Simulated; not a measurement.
# Timings for Al4Sb5: PBE, MP2 and more

Al4Sb5 has 9 atoms, and is taken here as neutral and with spin multiplicity 2. A run at the MP2/def2-SVP level (202 basis functions) needed 44 s, on 4 threads of an Arm Neoverse N1, building on an earlier run. Every run below took under five minutes.

Neighbour distances: Sb–Sb 2.99 Å, Al–Sb 2.59 to 2.82 Å, Al–Al 2.63 to 2.80 Å. Single points, computed with an electronic-structure code. Settings: unrestricted; no search from other starts. Hardware for each run: 4 threads of an Arm Neoverse N1.

| Method | Basis | Energy (hartree) | Correlation energy (hartree) | Wall time | Notes |
| --- | --- | --- | --- | --- | --- |
| PBE-D4 | def2-SVP (202 functions) | −2170.43676 | – | 20 s | core potential; started from an earlier run |
| B97M-V | def2-SVP (202 functions) | −2170.68516 | – | 96 s | core potential; started from an earlier run |
| r²SCAN-D4 | def2-SVP (202 functions) | −2171.33031 | – | 52 s | core potential; started from an earlier run |
| HF | STO-3G (171 functions) | −32213.07514 | – | 59 s |  |
| PBE0-D4 | def2-SVP (202 functions) | −2170.56836 | – | 36 s | core potential; started from an earlier run |
| MP2 | def2-SVP (202 functions) | −2164.66854 | −0.82870 | 44 s | 40 frozen orbitals; core potential; started from an earlier run |

No ratio to PBE-D4/def2-SVP is drawn for the higher levels, because of a start from an earlier run.

The MP2/def2-SVP run was launched with `dft run in.yaml --threads 4 --pin off --events-out ev --progress --plain --max-ram 6963MiB`.

Each time is the wall time of a single run on a host shared with other jobs, which makes it rough. The times of the program are those of a development build of December 2026. The results hold for the settings shown, and need not be converged.
